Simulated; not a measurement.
# C2HAlF at 6 levels of theory: results, times and hardware

C2HAlF has 5 atoms, and is taken here as neutral and with spin multiplicity 2. A run at the CCSD(T)/def2-TZVPP level (149 basis functions) finished in 81 s, on 2 threads of an Arm Neoverse V1.

Neighbour distances: Al–C 1.90 Å, C–F 1.27 Å, C–C 1.21 Å, Al–H 1.60 Å. Single points, run with an electronic-structure code. Settings: def2-TZVPP (149 functions); unrestricted. Each run used 2 threads of an Arm Neoverse V1.

| Method | Energy (hartree) | Correlation energy (hartree) | Wall time | Notes |
| --- | --- | --- | --- | --- |
| PBE-D4 | −418.70649 | – | 3.1 s |  |
| r²SCAN-D4 | −418.91667 | – | 7.5 s |  |
| B3LYP-D4 | −419.05929 | – | 4.1 s |  |
| PBE0-D4 | −418.72660 | – | 4.0 s |  |
| ωB97M-V | −418.95976 | – | 13 s |  |
| CCSD(T) | −418.27009 | −0.63331 | 81 s | 8 frozen orbitals |

No ratio to PBE-D4 is drawn for the higher levels, because of different settings or searches for a lower state.

The CCSD(T) run was launched with `dft run in.yaml --threads 2 --pin off --events-out ev --progress --plain --max-ram 4352MiB`.

Each time is the wall time of a single run on a host shared with other jobs, which makes it rough. The times of the program are those of a development build of December 2026. Unless noted, its times include a search for a lower state from other starts. The results hold for the settings shown, and need not be converged.
